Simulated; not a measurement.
# How long does r²SCAN take for Si2OCl2?

Si2OCl2 (SMILES O=[Si](Cl)[Si]Cl) has 5 atoms, and is taken here as neutral and with spin multiplicity 1. A run at the r²SCAN-D4/def2-SVP level (86 basis functions) finished in 2.5 s, on 1 thread of an Intel Xeon Platinum 8259CL (Cascade Lake). Every run below took under ten seconds.

Neighbour distances: Si–Cl 2.04 to 2.05 Å, Si–Si 2.28 Å, Si–O 1.51 Å. Single points, run with an electronic-structure code. Hardware for each run: 1 thread of an Intel Xeon Platinum 8259CL (Cascade Lake).

| Method | Basis | Energy (hartree) | HOMO–LUMO gap (eV) | Wall time | Notes |
| --- | --- | --- | --- | --- | --- |
| r²SCAN-D4 | def2-SVP (86 functions) | −1573.97922 | 1.67 | 2.5 s | no search from other starts |
| HF | STO-3G (41 functions) | −1554.21334 | – | 0.42 s |  |

No cost ratio is given, since the runs differ in settings.

The r²SCAN-D4/def2-SVP run was launched with `dft run input.yaml --threads 1 --pin off --max-ram 2610MiB --events-out events.jsonl --progress --plain --runs-dir runs`.

Times are wall-clock times, each measured once on a host shared with other jobs, which makes it rough. The program was a development build of December 2026, and later builds may differ in speed. Unless noted, its times include a search for a lower state from other starts. The results hold for the settings shown, and need not be converged.
